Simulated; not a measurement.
# WMoIrPdNi: results and run times by method

The system is a crystal of composition WMoIrPdNi. A run at the r²SCAN level (10 atoms, 12×12×2 k mesh) finished in 66 s, on 1 thread of an Intel Xeon 6975P-C (Granite Rapids). Every run below took under five minutes.

Cell: 10 atoms, space group P3m1, edges of 2.770, 2.770 and 21.881 Å, angles of 90°, 90° and 120°, 14.54 Å³ per atom. Single points with forces and stress, run with an electronic-structure code. Settings: no spin polarisation. Each run used 1 thread of an Intel Xeon 6975P-C (Granite Rapids).
- PBE (plane waves to 420 eV with PAW; 12×12×1 mesh): 13 s; no gap, pressure 0.0 GPa, largest force 0.054 eV/Å
- r²SCAN (plane waves to 500 eV with PAW; 12×12×2 mesh): 66 s; no gap, pressure −5.5 GPa, largest force 0.120 eV/Å

No ratio is drawn from the two times, since the runs differ in settings.

The r²SCAN run was launched with `dft run input.yaml --threads 1 --pin off --max-ram 2816MiB --backend cpu --events-out ev --progress --plain --runs-dir out`.

Times are wall-clock times, each measured once on a host shared with other jobs, which makes it rough. The times of the program are those of a development build of December 2026. Results belong to these settings; their convergence is not shown here.
